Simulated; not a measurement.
# What r²SCAN and CCSD(T) cost for C3H7BeF

C3H7BeF (SMILES C[CH](C)[Be][F]) has 12 atoms, and is taken here as neutral and with spin multiplicity 1. A run at the CCSD(T)/def2-SVP level (100 basis functions) finished in 30 s, on 2 threads of an AMD EPYC (Zen 3). Every run below took under a minute.

Neighbour distances: Be–F 1.39 Å, C–C 1.54 Å, Be–C 1.68 Å, C–H 1.10 to 1.11 Å. Single points, run with an electronic-structure code. Each one ran with 2 threads of an AMD EPYC (Zen 3).
- MP2 (def2-TZVPP, 241 functions; 4 frozen orbitals): 17 s; energy −232.77873 hartree, correlation energy −0.85421 hartree
- CCSD(T) (def2-SVP, 100 functions; 4 frozen orbitals): 30 s; energy −232.37154 hartree, correlation energy −0.71915 hartree

No cost ratio is given, since the runs differ in settings.

Another geometry was used too. Neighbour distances: Be–F 1.37 Å, C–C 1.54 Å, Be–C 1.74 Å, C–H 1.09 to 1.10 Å. Single point, run with an electronic-structure code. Settings: def2-SVP (100 functions); no search from other starts. r²SCAN-D4 took 4.5 s on 2 threads of an AMD EPYC (Zen 3). Result: energy −232.88492 hartree.

The CCSD(T)/def2-SVP run was launched with `dft run input.yaml --threads 2 --pin off --max-ram 4350MiB --events-out events.jsonl --progress --plain --runs-dir runs`.

Each time is the wall time of a single run on a shared host, where other jobs can slow it. The program was a development build of December 2026, and later builds may differ in speed. Unless noted, its times include a search for a lower state from other starts. The results hold for the settings shown, and need not be converged.
